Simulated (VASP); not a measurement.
Timings for Nb2PdSe4: PBE and r²SCAN

The system is a crystal of composition Nb2PdSe4. A run at the r²SCAN level (7 atoms, 12×12×4 k mesh) needed 27 min in VASP, with 1 MPI rank on an AMD EPYC (Zen 5).

Cell: 7 atoms, space group P-3m1, edges of 3.552, 3.552 and 13.647 Å, angles of 90°, 90° and 120°, 21.31 Å³ per atom. Single points with forces and stress, computed with VASP 6.6.1. Settings: a 12×12×4 k mesh; no spin polarisation.

Method  Basis                        Gap (eV)  Pressure (GPa)  Largest force (eV/Å)  Wall time  Hardware                                               Notes
PBE     PAW (Nb_sv, Pd, Se), 520 eV  none      0.0             0.005                 13 min     1 MPI rank, Intel Xeon Platinum 8259CL (Cascade Lake)  also fields on a grid
r²SCAN  PAW (Nb_sv, Pd, Se), 550 eV  none      −1.3            0.159                 27 min     1 MPI rank, AMD EPYC (Zen 5)

No ratio is drawn from the two times, since the runs differ in hardware and settings. The time of r²SCAN includes a first step with PBE, which took 5.7 min.

Each step of the r²SCAN run was launched with:
    mpirun -np 1 vasp_std > vasp.out

Each time is the wall time of a single run on a shared host, where other jobs can slow it. Results belong to these settings; their convergence is not shown here.
